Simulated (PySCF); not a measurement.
# C5H7F: results and run times by method

C5H7F (SMILES FC=C1CCC1) has 13 atoms, and is taken here as neutral and with spin multiplicity 1. An NMR calculation at the PBE0/pcSseg-1 level (137 basis functions) finished in 8.4 s in PySCF, on 1 thread of an Intel Xeon 6975P-C (Granite Rapids). Every run below took under a minute.

Neighbour distances: C–F 1.34 Å, C–C 1.33 to 1.55 Å, C–H 1.09 to 1.10 Å. NMR calculations, run with PySCF 2.14.0 (with in-house routines). Settings: density fitting.
- PBE (pcSseg-1, 137 functions): 14 s on 1 thread of an Arm Neoverse V2; mean C shielding 109.7 ppm, mean H shielding 28.12 ppm, HOMO–LUMO gap 5.02 eV
- PBE0 (pcSseg-1, 137 functions; also field gradients): 8.4 s on 1 thread of an Intel Xeon 6975P-C (Granite Rapids); mean C shielding 114.3 ppm, mean H shielding 28.23 ppm, HOMO–LUMO gap 7.20 eV
- ωB97X-D (pcSseg-2, 314 functions): 38 s on 1 thread of an Intel Xeon 6975P-C (Granite Rapids); mean C shielding 112.3 ppm, mean H shielding 28.33 ppm, HOMO–LUMO gap 10.66 eV

No ratio to PBE/pcSseg-1 is drawn for PBE0/pcSseg-1 or ωB97X-D/pcSseg-2, since the runs differ in hardware and settings.

Each time is the wall time of a single run on a host shared with other jobs, which makes it rough. The results hold for the settings shown, and need not be converged.
